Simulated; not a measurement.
How long does CCSD(T) take for CH7SbSn?

CH7SbSn (SMILES [CH3][SbH2+][SnH2-]) has 10 atoms, and is taken here as neutral and with spin multiplicity 1. A run at the CCSD(T)/def2-SVP level (101 basis functions) finished in 11 s, on 2 threads of an Intel Xeon at 2.7 GHz. Every run below took under a minute.

Neighbour distances include: Sn–Sb 2.99 Å, C–Sb 2.17 Å, Sb–H 1.71 Å, Sn–H 1.79 to 1.80 Å. Single points, computed with an electronic-structure code. Settings: core potential. Each one ran with 2 threads of an Intel Xeon at 2.7 GHz.

Method   Basis                       Energy (hartree)  Correlation energy (hartree)  Wall time  Notes
MP2      def2-TZVPP (229 functions)  −495.39960        −0.87741                      6.6 s      9 frozen orbitals
CCSD(T)  def2-SVP (101 functions)    −494.91631        −0.45913                      11 s       9 frozen orbitals

No cost ratio is given, since the runs differ in settings.

Another geometry was used too. Neighbour distances include: Sn–Sb 2.82 Å, C–Sb 2.13 Å, Sb–H 1.67 to 1.68 Å, Sn–H 1.75 to 1.76 Å. Single point, run with an electronic-structure code. Settings: def2-SVP (101 functions); no search from other starts; core potential. r²SCAN-D4 took 1.8 s on 2 threads of an Intel Xeon at 2.7 GHz. Result: energy −496.91981 hartree.

The CCSD(T)/def2-SVP run was launched with:
    dft run input.yaml --threads 2 --pin off --max-ram 4350MiB --events-out events.jsonl --progress --plain --runs-dir runs

Times are wall-clock times, each measured once on a shared host, where other jobs can slow it. The times of the program are those of a development build of December 2026. Unless noted, its times include a search for a lower state from other starts. Results belong to these settings; their convergence is not shown here.
